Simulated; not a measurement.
# CH8Si2Te at 8 levels of theory: results, times and hardware

CH8Si2Te (SMILES [SiH3][SiH2]C[TeH]) has 12 atoms, and is taken here as neutral and with spin multiplicity 1. A run at the CCSD(T)/def2-TZVPP level (277 basis functions) needed 3.8 min, on 4 threads of an AMD EPYC 7B13 (Zen 3). Every run below took under five minutes.

Neighbour distances include: C–Te 2.15 Å, Si–Si 2.34 Å, Si–C 1.88 Å, Te–H 1.66 Å. Single points, run with an electronic-structure code. Settings: core potential. Each one ran with 4 threads of an AMD EPYC 7B13 (Zen 3).

| Method | Basis | Energy (hartree) | Correlation energy (hartree) | HOMO–LUMO gap (eV) | Dipole (D) | Wall time | Notes |
| --- | --- | --- | --- | --- | --- | --- | --- |
| PBE-D4 | def2-TZVPP (277 functions) | −889.58203 | – | 3.48 | 0.89 | 2.9 s | also forces |
| r²SCAN-D4 | def2-TZVPP (277 functions) | −889.97322 | – | 3.92 | 0.90 | 4.9 s | also forces |
| PBE0-D4 | def2-TZVPP (277 functions) | −889.66988 | – | 5.33 | – | 3.9 s |  |
| ωB97M-V | def2-TZVPP (277 functions) | −889.83250 | – | 9.20 | 0.84 | 13 s | also forces |
| ωB97X-V | def2-TZVPP (277 functions) | −889.83152 | – | 9.52 | – | 9.0 s |  |
| B2PLYP | def2-TZVPP (277 functions) | −889.48094 | – | – | – | 7.5 s | 15 frozen orbitals |
| MP2 | def2-QZVPP (519 functions) | −888.53031 | −1.09483 | – | – | 26 s | 15 frozen orbitals |
| CCSD(T) | def2-TZVPP (277 functions) | −888.38232 | −0.96859 | – | – | 3.8 min | 15 frozen orbitals |

At the same numerical settings on the same kind of machine, r²SCAN-D4/def2-TZVPP took about 1.7 times as long as PBE-D4/def2-TZVPP, and ωB97M-V/def2-TZVPP about 4.5 times. No ratio to PBE-D4/def2-TZVPP is drawn for the other higher levels, since the runs differ in settings.

The CCSD(T)/def2-TZVPP run was launched with `dft run in.yaml --threads 4 --pin off --events-out ev --progress --plain --max-ram 10444MiB`.

Times are wall-clock times, each measured once on a shared host, where other jobs can slow it. The program was a development build of December 2026, and later builds may differ in speed. Unless noted, its times include a search for a lower state from other starts. The results hold for the settings shown, and need not be converged.
